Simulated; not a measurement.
# What r²SCAN and CCSD(T) cost for C3H6BrClSi

C3H6BrClSi (SMILES Cl[Si]1(Br)CCC1) has 12 atoms, and is taken here as neutral and with spin multiplicity 1. A run at the CCSD(T)/def2-SVP level (140 basis functions) needed 26 s, on 4 threads of an Arm Neoverse V1.

Neighbour distances include: Si–Br 2.25 Å, Si–Cl 2.08 Å, Si–C 1.89 Å, C–C 1.57 Å. Single points, run with an electronic-structure code. Each run used 4 threads of an Arm Neoverse V1.

| Method | Basis | Energy (hartree) | Correlation energy (hartree) | Wall time | Notes |
| --- | --- | --- | --- | --- | --- |
| MP2 | def2-TZVPP (309 functions) | −3439.20028 | −1.09067 | 9.3 s | 22 frozen orbitals |
| CCSD(T) | def2-SVP (140 functions) | −3438.35558 | −0.95361 | 26 s | 22 frozen orbitals |

No cost ratio is given, since the runs differ in settings.

Another geometry was used too. Neighbour distances include: Si–Br 2.22 Å, Si–Cl 2.02 Å, Si–C 1.91 Å, C–C 1.55 Å. Single point, computed with an electronic-structure code. Settings: def2-SVP (140 functions); no search from other starts. r²SCAN-D4 took 1.9 s on 4 threads of an Arm Neoverse V1. Result: energy −3441.10555 hartree.

The CCSD(T)/def2-SVP run was launched with `dft run input.yaml --threads 4 --pin off --max-ram 7830MiB --events-out events.jsonl --progress --plain --runs-dir runs`.

Each time is the wall time of a single run on a host shared with other jobs, which makes it rough. The program was a development build of December 2026, and later builds may differ in speed. Unless noted, its times include a search for a lower state from other starts. The results hold for the settings shown, and need not be converged.
